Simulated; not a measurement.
# Timings for W7Si: PBE and r²SCAN

The system is a crystal of composition W7Si. A run at the r²SCAN level (8 atoms, 6×6×6 k mesh) finished in 11 s, on 1 thread of an Intel Xeon 6975P-C (Granite Rapids).

Cell: 8 atoms, space group Pm-3, edges of 5.026 Å, angles of 90°, 15.87 Å³ per atom. Single points with forces and stress, computed with an electronic-structure code. Settings: no spin polarisation. Each run used 1 thread of an Intel Xeon 6975P-C (Granite Rapids).
- PBE (plane waves to 420 eV with PAW; 4×4×4 mesh): 2.3 s; no gap, pressure −0.2 GPa, largest force 0.053 eV/Å
- r²SCAN (plane waves to 500 eV with PAW; 6×6×6 mesh): 11 s; no gap, pressure −4.8 GPa, largest force 0.009 eV/Å

No ratio is drawn from the two times, since the runs differ in settings.

The r²SCAN run was launched with `dft run input.yaml --threads 1 --pin off --max-ram 2560MiB --backend cpu --events-out ev --progress --plain --runs-dir out`.

Times are wall-clock times, each measured once on a shared host, where other jobs can slow it. The times of the program are those of a development build of December 2026. The results hold for the settings shown, and need not be converged.
